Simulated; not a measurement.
# BaBe13: results and run times by method

The system is a periodic cell of composition BaBe13. A run at the r²SCAN level (28 atoms, 6×6×6 k mesh) took 83 s, on 1 thread of an Arm Neoverse V1. Every run below took under five minutes.

Cell: 28 atoms, space group Fm-3c, edges of 7.527 Å, angles of 60°, 10.77 Å³ per atom. Single points with forces, stress, populations and field gradients, computed with an electronic-structure code. Settings: a 6×6×6 k mesh; no spin polarisation. Each run used 1 thread of an Arm Neoverse V1.

| Method | Basis | Gap (eV) | Pressure (GPa) | Largest force (eV/Å) | Wall time |
| --- | --- | --- | --- | --- | --- |
| LDA | PAW, 420 eV | none | −5.8 | 0.079 | 40 s |
| PBE | PAW, 420 eV | none | −1.3 | 0.001 | 41 s |
| r²SCAN | PAW, 500 eV | none | −0.5 | 0.010 | 83 s |

No ratio to PBE is drawn for r²SCAN, since the runs differ in settings.

The r²SCAN run was launched with `dft run input.yaml --threads 1 --pin off --max-ram 2560MiB --backend cpu --events-out ev --progress --plain --runs-dir out`.

Each time is the wall time of a single run on a host shared with other jobs, which makes it rough. The program was a development build of December 2026, and later builds may differ in speed. The results hold for the settings shown, and need not be converged.
